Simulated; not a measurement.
# Cu5As2: results and run times by method

The system is a crystal of composition Cu5As2. A relaxation of cell and atoms at the r²SCAN level (14 atoms, 2×2×2 k mesh) finished in 41 s, on 4 threads of an AMD EPYC 9R14 (Zen 4).

Starting cell: 14 atoms, space group Ibam, edges of 7.069 Å, angles of 130°, 70.1° and 134.3°, 13.57 Å³ per atom. Relaxations of cell and atoms, run with an electronic-structure code. Settings: no spin polarisation.

| Method | Basis | k mesh | Relaxed volume (Å³/atom) | Gap (eV) | Wall time | Hardware |
| --- | --- | --- | --- | --- | --- | --- |
| PBE | PAW, 420 eV | 10×10×10 | 13.90 | none | 13 min | 4 threads, Intel Xeon Platinum 8259CL (Cascade Lake) |
| r²SCAN | PAW (an earlier set), 500 eV | 2×2×2 | 13.41 | none | 41 s | 4 threads, AMD EPYC 9R14 (Zen 4) |

No ratio is drawn from the two times, since the runs differ in hardware and settings.

The r²SCAN run was launched with `dft run input.yaml --threads 4 --pin off --max-ram 10240MiB --backend cpu --events-out ev --progress --plain --runs-dir out`.

Each time is the wall time of a single run on a shared host, where other jobs can slow it. The times of the program are those of a development build of December 2026. The 2×2×2 mesh is coarse, and a denser one would cost more. The results hold for the settings shown, and need not be converged.
